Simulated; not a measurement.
# AlSi2H5: results and run times by method

AlSi2H5 (SMILES [AlH2][SiH2][SiH]) has 8 atoms, and is taken here as neutral and with spin multiplicity 1. A run at the r²SCAN-D4/def2-SVP level (79 basis functions) took 3.9 s, on 1 thread of an Intel Xeon at 2.5 GHz (Skylake/Cascade Lake).

Neighbour distances: Si–Si 2.31 Å, Al–Si 2.43 Å, Si–H 1.50 to 1.51 Å, Al–H 1.57 to 1.58 Å. Single points, run with an electronic-structure code. Hardware for each run: 1 thread of an Intel Xeon at 2.5 GHz (Skylake/Cascade Lake).

| Method | Basis | Energy (hartree) | Wall time | Notes |
| --- | --- | --- | --- | --- |
| r²SCAN-D4 | def2-SVP (79 functions) | −823.96526 | 3.9 s | no search from other starts |
| HF | STO-3G (32 functions) | −813.02223 | 0.45 s |  |

No cost ratio is given, since the runs differ in settings.

The r²SCAN-D4/def2-SVP run was launched with `dft run input.yaml --threads 1 --pin off --max-ram 2610MiB --events-out events.jsonl --progress --plain --runs-dir runs`.

Each time is the wall time of a single run on a shared host, where other jobs can slow it. The times of the program are those of a development build of December 2026. Unless noted, its times include a search for a lower state from other starts. Results belong to these settings; their convergence is not shown here.
